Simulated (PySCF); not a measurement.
# The cost of calculations on C3H6NSi

C3H6NSi (SMILES C#CC[N][SiH3]) has 11 atoms, and is taken here as neutral and with spin multiplicity 2. A run at the M06-2X/def2-TZVP level (197 basis functions) finished in 31 s in PySCF, on 1 thread of an Arm Neoverse V2. Every run below took under a minute.

Neighbour distances include: Si–N 1.75 Å, C–N 1.42 Å, C–C 1.21 to 1.47 Å, Si–H 1.49 to 1.50 Å. Single points, run with PySCF 2.14.0 (with in-house routines). Settings: unrestricted; density fitting. Each run used 1 thread of an Arm Neoverse V2.

| Method | Basis | Energy (hartree) | Dipole (D) | Wall time |
| --- | --- | --- | --- | --- |
| BHandHLYP | ma-def2-SVP (124 functions) | −461.71407 | 1.21 | 6.4 s |
| M06-2X | def2-TZVP (197 functions) | −462.00786 | 1.05 | 31 s |

No cost ratio is given, since the runs differ in settings.

Times are wall-clock times, each measured once on a shared host, where other jobs can slow it. The results hold for the settings shown, and need not be converged.
